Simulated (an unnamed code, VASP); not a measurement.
# What PBE cost for CdGeAsP

The system is a crystal of composition CdGeAsP.

Cell: 8 atoms, space group I2_12_12_1, edges of 5.896, 5.946 and 7.009 Å, angles of 115.1°, 114.9° and 90°, 24.63 Å³ per atom. Single points with forces, stress, Bader charges and fields on a grid, run with the unnamed code. Settings: plane waves to 420 eV with PAW; an 8×8×8 k mesh; no spin polarisation. Each run used 2 threads of an Arm Neoverse N1.

| Method | Gap (eV) | Pressure (GPa) | Largest force (eV/Å) | Wall time |
| --- | --- | --- | --- | --- |
| LDA | 0.11 | −4.5 | 0.156 | 2.6 min |
| PBE | 0.06 | 0.0 | 0.072 | 3.2 min |

No ratio is drawn from the two times, since the runs differ in settings.

Another cell: 8 atoms, space group I2_12_12_1, edges of 7.009 Å, angles of 130.3°, 129.8° and 73.4°, 24.63 Å³ per atom. Single point with forces, stress and fields on a grid, computed with VASP 6.6.1. Settings: plane waves to 550 eV with PAW (As, Cd, Ge_d, P); an 8×8×8 k mesh; no spin polarisation. r²SCAN result: gap 0.43 eV, pressure −2.0 GPa, largest force 0.156 eV/Å.

r²SCAN includes a first step with PBE.

Each step of the r²SCAN run was launched with `mpirun -np 1 vasp_std > vasp.out`.

Each time is the wall time of a single run on a shared host, where other jobs can slow it. The times of the unnamed code are those of a development build of December 2026. Gaps are read on the k mesh, which can miss the band edges. Results belong to these settings; their convergence is not shown here.
